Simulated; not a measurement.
# Timings for CAl4: PBE, CCSD(T) and more

CAl4 has 5 atoms, and is taken here as neutral and with spin multiplicity 1. A run at the CCSD(T)/def2-TZVPPD level (229 basis functions) took 23 s, on 4 threads of an Arm Neoverse V2, building on an earlier run. Every run below took under a minute.

Neighbour distances: Al–Al 2.66 to 2.76 Å, Al–C 1.96 to 2.05 Å. Single points, computed with an electronic-structure code. Settings: no search from other starts. Each run used 4 threads of an Arm Neoverse V2.

| Method | Basis | Energy (hartree) | Correlation energy (hartree) | HOMO–LUMO gap (eV) | Wall time | Notes |
| --- | --- | --- | --- | --- | --- | --- |
| PBE-D4 | def2-TZVPD (209 functions) | −1007.21669 | – | 0.38 | 1.9 s | started from an earlier run |
| r²SCAN-D4 | def2-TZVPD (209 functions) | −1007.64842 | – | 0.46 | 4.1 s | started from an earlier run |
| PBE0-D4 | def2-TZVPD (209 functions) | −1007.28927 | – | 1.73 | 2.5 s |  |
| CCSD(T) | def2-TZVPPD (229 functions) | −1005.95437 | −0.47725 | – | 23 s | 21 frozen orbitals; started from an earlier run |

No ratio to PBE-D4/def2-TZVPD is drawn for r²SCAN-D4/def2-TZVPD, PBE0-D4/def2-TZVPD or CCSD(T)/def2-TZVPPD, because of different settings or a start from an earlier run. The T1 diagnostic reaches 0.047, so coupled cluster is less dependable here than usual.

The CCSD(T)/def2-TZVPPD run was launched with `dft run in.yaml --threads 4 --pin off --events-out ev --progress --plain --max-ram 4787MiB`.

Each time is the wall time of a single run on a shared host, where other jobs can slow it. The times of the program are those of a development build of December 2026. Results belong to these settings; their convergence is not shown here.
